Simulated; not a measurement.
# WH6OF: results and run times by method

WH6OF has 9 atoms, and is taken here as neutral and with spin multiplicity 2. A geometry optimisation at the PBE0/def2-SVP level (90 basis functions) needed 49 s, on 2 threads of an Arm Neoverse V2.

Neighbour distances at the start: W–F 1.87 Å, W–O 2.37 Å, W–H 1.69 to 1.71 Å, O–H 0.98 to 0.99 Å. Geometry optimisation, computed with an electronic-structure code. Settings: def2-SVP (90 functions); unrestricted; core potential. PBE0 took 49 s on 2 threads of an Arm Neoverse V2. Result: energy −245.40298 hartree, dipole 4.41 D.

Neighbour distances at the start: W–F 1.87 Å, W–O 2.39 Å, W–H 1.71 to 1.74 Å, O–H 0.99 to 1.00 Å. Geometry optimisation, run with an electronic-structure code. Settings: def2-SVP (90 functions); unrestricted; core potential. PBE-D4 took 42 s on 2 threads of an Arm Neoverse V1. Result: energy −245.46051 hartree, dipole 4.29 D.

The PBE0 run was launched with `dft run input.yaml --threads 2 --pin off --max-ram 3072MiB --backend cpu --events-out ev --progress --plain --runs-dir out`.

Each time is the wall time of a single run on a host shared with other jobs, which makes it rough. The program was a development build of December 2026, and later builds may differ in speed. Unless noted, its times include a search for a lower state from other starts. Results belong to these settings; their convergence is not shown here.
